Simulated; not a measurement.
# C6H11CuN2 at 3 levels of theory: results, times and hardware

C6H11CuN2 has 20 atoms, and is taken here as neutral and with spin multiplicity 3, which need not be its ground state. A run at the PBE0-D4/def2-TZVP level (359 basis functions) finished in 58 s, on 4 threads of an Arm Neoverse V1.

Neighbour distances include: Cu–N 1.98 Å, Cu–C 1.93 to 2.39 Å, C–N 1.33 to 1.43 Å, C–C 1.26 to 1.50 Å. Single points, computed with an electronic-structure code. Settings: def2-TZVP (359 functions); unrestricted; no search from other starts. Each one ran with 4 threads of an Arm Neoverse V1.
- PBE-D4 (started from an earlier run): 18 s; energy −1984.59019 hartree
- r²SCAN-D4 (started from an earlier run): 42 s; energy −1985.05095 hartree
- PBE0-D4: 58 s; energy −1984.59254 hartree

No ratio to PBE-D4 is drawn for r²SCAN-D4 or PBE0-D4, because of different settings or a start from an earlier run.

The PBE0-D4 run was launched with `dft run in.yaml --threads 4 --pin off --events-out ev --progress --plain --max-ram 4787MiB`.

Each time is the wall time of a single run on a shared host, where other jobs can slow it. The times of the program are those of a development build of December 2026. Results belong to these settings; their convergence is not shown here.
